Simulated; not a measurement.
# Be2O3 at 6 levels of theory: results, times and hardware

Be2O3 has 5 atoms, and is taken here with a charge of −1 and with spin multiplicity 2. A run at the CCSD(T)/def2-TZVPPD level (164 basis functions) took 6.3 min, on 4 threads of an Arm Neoverse V2, building on an earlier run.

Neighbour distances: O–O 1.57 Å, Be–O 1.38 to 1.70 Å. Single points, computed with an electronic-structure code. Settings: unrestricted; no search from other starts; started from an earlier run. Hardware for each run: 4 threads of an Arm Neoverse V2.

| Method | Basis | Energy (hartree) | Correlation energy (hartree) | Wall time | Notes |
| --- | --- | --- | --- | --- | --- |
| PBE-D4 | def2-TZVPD (164 functions) | −255.02973 | – | 2.3 s | also forces |
| r²SCAN-D4 | def2-TZVPD (164 functions) | −255.18585 | – | 4.2 s |  |
| CAM-B3LYP-D4 | def2-TZVPD (164 functions) | −255.21806 | – | 3.0 s |  |
| LC-ωPBE | def2-TZVPD (164 functions) | −255.12278 | – | 2.4 s |  |
| PBE0-D4 | def2-TZVPD (164 functions) | −255.01280 | – | 2.4 s |  |
| CCSD(T) | def2-TZVPPD (164 functions) | −254.87529 | −0.90525 | 6.3 min | 3 frozen orbitals |

No ratio to PBE-D4/def2-TZVPD is drawn for the higher levels, since the runs differ in settings. The highest filled level lies above zero in at least one run, where the extra charge is then held only by the finite basis. ⟨S²⟩ of the unrestricted determinant reaches 1.00, against 0.75 for a pure spin state.

The CCSD(T)/def2-TZVPPD run was launched with `dft run in.yaml --threads 4 --pin off --events-out ev --progress --plain --max-ram 3916MiB`.

Times are wall-clock times, each measured once on a host shared with other jobs, which makes it rough. The program was a development build of December 2026, and later builds may differ in speed. The results hold for the settings shown, and need not be converged.
